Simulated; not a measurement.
# Timings for CoSi: PBE and r²SCAN

The system is a crystal of composition CoSi. A run at the r²SCAN level (6 atoms, 6×6×8 k mesh) took 32 s, on 1 thread of an Intel Xeon at 2.5 GHz (Skylake/Cascade Lake). Every run below took under a minute.

Starting cell: 6 atoms, space group P6/mmm, edges of 4.831, 4.831 and 3.738 Å, angles of 90°, 90° and 120°, 12.59 Å³ per atom. Relaxation of cell and atoms, computed with an electronic-structure code. Settings: plane waves to 420 eV with PAW; a 12×12×10 k mesh; no spin polarisation. PBE took 35 s on 2 threads of an Arm Neoverse V1. Result: relaxed volume 12.59 Å³/atom, no gap.

Another cell: 6 atoms, space group P6/mmm, edges of 4.831, 4.831 and 3.734 Å, angles of 90°, 90° and 120°, 12.58 Å³ per atom. Single point with forces and stress, computed with an electronic-structure code. Settings: plane waves to 500 eV with PAW; a 6×6×8 k mesh; no spin polarisation. r²SCAN took 32 s on 1 thread of an Intel Xeon at 2.5 GHz (Skylake/Cascade Lake). Result: no gap, pressure −5.3 GPa.

The r²SCAN run was launched with `dft run input.yaml --threads 1 --pin off --max-ram 2560MiB --backend cpu --events-out ev --progress --plain --runs-dir out`.

Each time is the wall time of a single run on a host shared with other jobs, which makes it rough. The times of the program are those of a development build of December 2026. The results hold for the settings shown, and need not be converged.
